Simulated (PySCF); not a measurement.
# The cost of calculations on C5H15PSi

C5H15PSi (SMILES CC(C)CP(C)[SiH3]) has 22 atoms, and is taken here as neutral and with spin multiplicity 1. An NMR calculation at the B3LYP/pcSseg-1 level (208 basis functions) finished in 29 s in PySCF, on 1 thread of an Arm Neoverse V2. Every run below took under a minute.

Neighbour distances include: Si–P 2.26 Å, C–P 1.86 to 1.87 Å, C–C 1.52 to 1.53 Å, Si–H 1.50 Å. NMR calculations, computed with PySCF 2.14.0 (with in-house routines). Settings: pcSseg-1 (208 functions); density fitting. Hardware for each run: 1 thread of an Arm Neoverse V2.

| Method | Mean C shielding (ppm) | Mean H shielding (ppm) | HOMO–LUMO gap (eV) | Wall time | Notes |
| --- | --- | --- | --- | --- | --- |
| B3LYP | 152.8 | 29.77 | 6.59 | 29 s |  |
| PBE0 | 159.8 | 29.60 | 7.06 | 28 s | continuum solvent, chloroform |

No cost ratio is given, since the runs differ in settings.

Each time is the wall time of a single run on a shared host, where other jobs can slow it. Results belong to these settings; their convergence is not shown here.
